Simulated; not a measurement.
# Timings for C5H12OSi: r²SCAN, CCSD(T) and more

C5H12OSi (SMILES C=CC[SiH](C)OC) has 19 atoms, and is taken here as neutral and with spin multiplicity 1. A run at the CCSD(T)/def2-SVP level (162 basis functions) finished in 3.1 min, on 2 threads of an AMD EPYC (Zen 3).

Neighbour distances include: Si–O 1.67 Å, Si–C 1.87 to 1.90 Å, C–O 1.41 Å, C–C 1.34 to 1.50 Å. Single points, computed with an electronic-structure code. Hardware for each run: 2 threads of an AMD EPYC (Zen 3).

| Method | Basis | Energy (hartree) | Correlation energy (hartree) | Wall time | Notes |
| --- | --- | --- | --- | --- | --- |
| MP2 | def2-TZVPP (396 functions) | −561.48501 | −1.21301 | 55 s | 11 frozen orbitals |
| CCSD(T) | def2-SVP (162 functions) | −560.95192 | −1.09605 | 3.1 min | 11 frozen orbitals |

No cost ratio is given, since the runs differ in settings.

Another geometry was used too. Neighbour distances include: Si–O 1.63 Å, Si–C 1.89 to 1.92 Å, C–O 1.40 Å, C–C 1.32 to 1.49 Å. Single point, computed with an electronic-structure code. Settings: def2-SVP (162 functions); no search from other starts. r²SCAN-D4 took 6.0 s on 2 threads of an AMD EPYC (Zen 3). Result: energy −562.00519 hartree, HOMO–LUMO gap 5.63 eV.

The CCSD(T)/def2-SVP run was launched with `dft run input.yaml --threads 2 --pin off --max-ram 5220MiB --events-out events.jsonl --progress --plain --runs-dir runs`.

Times are wall-clock times, each measured once on a shared host, where other jobs can slow it. The program was a development build of December 2026, and later builds may differ in speed. Unless noted, its times include a search for a lower state from other starts. The results hold for the settings shown, and need not be converged.
